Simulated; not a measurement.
# Timings for Ba3O3: PBE, CCSD(T) and more

Ba3O3 has 6 atoms, and is taken here with a charge of +1 and with spin multiplicity 2. A run at the CCSD(T)/def2-SVP level (132 basis functions) took 2.7 min, on 4 threads of an Arm Neoverse V1, building on an earlier run.

Neighbour distances: Ba–Ba 3.70 to 4.45 Å, Ba–O 2.22 to 2.63 Å, O–O 1.52 Å. Single points, computed with an electronic-structure code. Settings: unrestricted; no search from other starts; core potential; started from an earlier run. Each one ran with 4 threads of an Arm Neoverse V1.

| Method | Basis | Energy (hartree) | Correlation energy (hartree) | Wall time | Notes |
| --- | --- | --- | --- | --- | --- |
| PBE-D4 | def2-TZVP (213 functions) | −302.09849 | – | 8.0 s | also forces |
| B97M-V | def2-TZVP (213 functions) | −302.20579 | – | 28 s |  |
| r²SCAN-D4 | def2-TZVP (213 functions) | −302.18678 | – | 17 s |  |
| CAM-B3LYP-D4 | def2-TZVP (213 functions) | −302.07853 | – | 12 s |  |
| HSE06-D4 | def2-TZVP (213 functions) | −301.99548 | – | 10 s |  |
| PBE0-D4 | def2-TZVP (213 functions) | −302.00878 | – | 10 s |  |
| MP2 | def2-TZVP (213 functions) | −301.26820 | −1.24617 | 5.5 s | 3 frozen orbitals |
| CCSD(T) | def2-SVP (132 functions) | −300.65409 | −0.98318 | 2.7 min | 3 frozen orbitals |

No ratio to PBE-D4/def2-TZVP is drawn for the higher levels, since the runs differ in settings.

The CCSD(T)/def2-SVP run was launched with `dft run in.yaml --threads 4 --pin off --events-out ev --progress --plain --max-ram 4787MiB`.

Each time is the wall time of a single run on a host shared with other jobs, which makes it rough. The times of the program are those of a development build of December 2026. Results belong to these settings; their convergence is not shown here.
